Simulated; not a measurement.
# The cost of calculations on Ga49O71

The system is a supercell of composition Ga49O71 with a charge of +1 per cell. A run at the HSE06 level (120 atoms, 1×1×1 shifted k mesh) took 54 s, on one NVIDIA GB200 GPU and 8 threads of an Arm Neoverse V2. Every run below took under a minute.

Cell: 120 atoms, edges of 12.277, 9.142 and 11.621 Å, angles of 90°, 103.7° and 90°, 10.56 Å³ per atom. Single point with forces, populations and analysis of states, run with an electronic-structure code. Settings: plane waves to 420 eV with PAW; a 1×1×1 shifted k mesh; no spin polarisation; symmetry off. HSE06 took 54 s on one NVIDIA GB200 GPU and 8 threads of an Arm Neoverse V2. Result: gap 2.09 eV, largest force 0.253 eV/Å.

Starting cell: 120 atoms, edges of 12.277, 9.142 and 11.621 Å, angles of 90°, 103.7° and 90°, 10.56 Å³ per atom. Its atoms' positions may differ from those above. Relaxation of the atoms, computed with an electronic-structure code. Further output: populations. Settings: plane waves to 420 eV with PAW; a 1×1×1 shifted k mesh; no spin polarisation; symmetry off. PBEsol took 16 s on one NVIDIA GB200 GPU and 8 threads of an Arm Neoverse V2. Result: gap 1.07 eV.

The HSE06 run was launched with `dft run in.yaml --threads 8 --pin off --max-ram 118750MiB --runs-dir r --events-out ev --progress --plain --backend cuda --devices 0, --max-vram 170GiB`.

Each time is the wall time of a single run on a shared host, where other jobs can slow it. Other jobs may have used the GPU too. The times of the program are those of a development build of December 2026. Gaps lie between the cell's highest filled and lowest empty level on the k mesh. The results hold for the settings shown, and need not be converged.
